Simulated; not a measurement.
# What PBE and PBE0 cost for C2H4AuCl

C2H4AuCl has 8 atoms, and is taken here as neutral and with spin multiplicity 3, which need not be its ground state. A run at the PBE0-D4/def2-TZVP level (163 basis functions) finished in 14 s, on 4 threads of an Intel Xeon Platinum 8259CL (Cascade Lake). Every run below took under a minute.

Neighbour distances: Au–Cl 2.27 Å, Au–C 2.15 Å, C–C 1.39 Å, C–H 1.10 Å. Single points, run with an electronic-structure code. Settings: def2-TZVP (163 functions); unrestricted; no search from other starts; core potential. Each one ran with 4 threads of an Intel Xeon Platinum 8259CL (Cascade Lake).
- PBE-D4 (started from an earlier run): 3.2 s; energy −674.23566 hartree
- r²SCAN-D4 (started from an earlier run): 11 s; energy −674.46396 hartree
- PBE0-D4: 14 s; energy −674.22677 hartree

No ratio to PBE-D4 is drawn for r²SCAN-D4 or PBE0-D4, because of different settings or a start from an earlier run.

The PBE0-D4 run was launched with `dft run in.yaml --threads 4 --pin off --events-out ev --progress --plain --max-ram 3916MiB`.

Each time is the wall time of a single run on a shared host, where other jobs can slow it. The times of the program are those of a development build of December 2026. The results hold for the settings shown, and need not be converged.
